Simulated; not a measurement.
# The cost of calculations on PbTe

The system is a crystal of composition PbTe. A run at the r²SCAN level (2 atoms, 10×10×8 k mesh) took 12 s, on 2 threads of an Arm Neoverse V2.

Cell: 2 atoms, space group P-6m2, edges of 4.456, 4.456 and 4.189 Å, angles of 90°, 90° and 120°, 36.02 Å³ per atom. Single points with forces, stress and populations, run with an electronic-structure code. Settings: a 10×10×8 k mesh; no spin polarisation. Hardware for each run: 2 threads of an Arm Neoverse V2.
- LDA (plane waves to 420 eV with PAW): 5.2 s; no gap, pressure −3.4 GPa
- PBEsol (plane waves to 420 eV with PAW): 5.1 s; no gap, pressure −2.2 GPa
- r²SCAN (plane waves to 500 eV with PAW; also fields on a grid): 12 s; no gap, pressure −0.5 GPa

No ratio to LDA is drawn for r²SCAN, since the runs differ in settings.

The r²SCAN run was launched with `dft run input.yaml --threads 2 --pin off --max-ram 2662MiB --backend cpu --events-out ev --progress --plain --runs-dir out`.

Each time is the wall time of a single run on a shared host, where other jobs can slow it. The program was a development build of December 2026, and later builds may differ in speed. Results belong to these settings; their convergence is not shown here.
